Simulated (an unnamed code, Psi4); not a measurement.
# Timings for SiSbH3F2: PBE, CCSD(T) and more

SiSbH3F2 (SMILES [F][Sb]([F])[SiH3]) has 7 atoms, and is taken here as neutral and with spin multiplicity 1. A run at the CCSD(T)/def2-TZVPP level (196 basis functions) needed 59 s in the unnamed code, on 4 threads of an Arm Neoverse V2.

Neighbour distances: Si–Sb 2.61 Å, Sb–F 1.91 Å, Si–H 1.48 to 1.49 Å. Single points, computed with the unnamed code. Settings: core potential. Each one ran with 4 threads of an Arm Neoverse V2.

| Method | Basis | Energy (hartree) | Correlation energy (hartree) | HOMO–LUMO gap (eV) | Dipole (D) | Wall time | Notes |
| --- | --- | --- | --- | --- | --- | --- | --- |
| LDA | def2-TZVPP (196 functions) | −728.57726 | – | 3.62 | – | 0.70 s |  |
| revPBE-D4 | def2-TZVPP (196 functions) | −731.32717 | – | 3.76 | – | 1.1 s |  |
| B97M-V | def2-TZVPP (196 functions) | −731.24786 | – | 4.13 | – | 4.3 s |  |
| r²SCAN-D4 | def2-TZVPP (196 functions) | −731.38029 | – | 4.15 | 3.05 | 2.4 s | also forces |
| BHLYP-D4 | def2-TZVPP (196 functions) | −731.25863 | – | 7.35 | – | 1.6 s |  |
| HSE06-D4 | def2-TZVPP (196 functions) | −731.07028 | – | 4.82 | – | 1.7 s |  |
| PBE0-D4 | def2-TZVPP (196 functions) | −731.08720 | – | 5.58 | – | 1.6 s |  |
| B2PLYP | def2-TZVPP (196 functions) | −730.95648 | – | – | – | 2.8 s | 11 frozen orbitals |
| MP2 | def2-QZVPP (356 functions) | −730.26385 | −1.27051 | – | – | 7.5 s | 11 frozen orbitals |
| RPA@PBE | def2-TZVPP (196 functions) | −730.37467 | −1.47748 | – | – | 2.7 s | 11 frozen orbitals |
| CCSD(T) | def2-TZVPP (196 functions) | −729.98306 | −1.01364 | – | – | 59 s | 11 frozen orbitals |

With matching settings and hardware, B2PLYP/def2-TZVPP took about 2.6 times as long as revPBE-D4/def2-TZVPP, RPA@PBE/def2-TZVPP about 2.5 times and CCSD(T)/def2-TZVPP about 54 times. No ratio to revPBE-D4/def2-TZVPP is drawn for r²SCAN-D4/def2-TZVPP or MP2/def2-QZVPP, since the runs differ in settings.

Neighbour distances: Si–Sb 2.61 Å, Sb–F 1.91 Å, Si–H 1.48 to 1.49 Å. Single points, run with Psi4 1.11. Settings: density fitting; core potential. Each one ran with 2 threads of an Intel Xeon Platinum 8259CL (Cascade Lake).

| Method | Basis | Energy (hartree) | Correlation energy (hartree) | HOMO–LUMO gap (eV) | Dipole (D) | Notes |
| --- | --- | --- | --- | --- | --- | --- |
| PBE-D4 | def2-TZVPP (196 functions) | −731.05570 | – | 3.70 | 2.94 |  |
| r²SCAN-D4 | def2-TZVPP (196 functions) | −731.38064 | – | 4.15 | 3.06 |  |
| ωB97M-V | def2-TZVPP (196 functions) | −731.27692 | – | 9.40 | 3.25 |  |
| MP2 | def2-QZVPP (356 functions) | −730.26337 | −1.27016 | – | – | 11 frozen orbitals; density fitting for correlation |

No ratio to PBE-D4/def2-TZVPP is drawn for r²SCAN-D4/def2-TZVPP, ωB97M-V/def2-TZVPP or MP2/def2-QZVPP, since the runs differ in settings.

The CCSD(T)/def2-TZVPP run was launched with `dft run in.yaml --threads 4 --pin off --events-out ev --progress --plain --max-ram 10444MiB`.

Each time is the wall time of a single run on a shared host, where other jobs can slow it. The unnamed code was a development build of December 2026, and later builds may differ in speed. Unless noted, its times include a search for a lower state from other starts. Results belong to these settings; their convergence is not shown here.
